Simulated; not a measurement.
C2H4BN at 12 levels of theory: results, times and hardware

C2H4BN (SMILES BN=C=C) has 8 atoms, and is taken here as neutral and with spin multiplicity 1. A run at the CCSD(T)/def2-TZVPP level (180 basis functions) needed 27 s, on 2 threads of an Arm Neoverse V2. Every run below took under a minute.

Neighbour distances include: C–N 1.20 Å, B–N 1.38 Å, C–C 1.31 Å, C–H 1.08 Å. Single points, computed with an electronic-structure code. Hardware for each run: 2 threads of an Arm Neoverse V2.

Method      Basis                       Energy (hartree)  Correlation energy (hartree)  HOMO–LUMO gap (eV)  Dipole (D)  Wall time  Notes
BLYP-D4     def2-TZVPP (180 functions)  −158.20744        –                             3.88                –           1.5 s
revPBE-D4   def2-TZVPP (180 functions)  −158.22324        –                             3.92                –           1.3 s
B97M-V      def2-TZVPP (180 functions)  −158.25442        –                             4.33                –           5.0 s
r²SCAN-D4   def2-TZVPP (180 functions)  −158.15392        –                             4.32                1.21        2.8 s      also forces
HF          6-31G (44 functions)        −157.10308        –                             –                   –           0.10 s     density fitting
HSE06-D4    def2-TZVPP (180 functions)  −158.04320        –                             5.05                –           1.8 s
PBE0-D4     def2-TZVPP (180 functions)  −158.05237        –                             5.81                –           1.6 s
r²SCANh-D4  def2-TZVPP (180 functions)  −158.14464        –                             5.03                –           3.0 s
PBE-QIDH    def2-TZVPP (180 functions)  −158.01609        –                             –                   –           2.8 s      4 frozen orbitals
MP2         def2-QZVPP (348 functions)  −157.88205        −0.64584                      –                   –           9.5 s      4 frozen orbitals
RPA@PBE     def2-TZVPP (180 functions)  −158.18880        −1.00325                      –                   –           3.0 s      4 frozen orbitals
CCSD(T)     def2-TZVPP (180 functions)  −157.89188        −0.66266                      –                   –           27 s       4 frozen orbitals

With matching settings and hardware, PBE-QIDH/def2-TZVPP took about 1.9 times as long as BLYP-D4/def2-TZVPP, RPA@PBE/def2-TZVPP about 2.0 times and CCSD(T)/def2-TZVPP about 18 times. No ratio to BLYP-D4/def2-TZVPP is drawn for r²SCAN-D4/def2-TZVPP or MP2/def2-QZVPP, since the runs differ in settings.

The CCSD(T)/def2-TZVPP run was launched with:
    dft run in.yaml --threads 2 --pin off --events-out ev --progress --plain --max-ram 4352MiB

Times are wall-clock times, each measured once on a host shared with other jobs, which makes it rough. The program was a development build of December 2026, and later builds may differ in speed. Unless noted, its times include a search for a lower state from other starts. The results hold for the settings shown, and need not be converged.
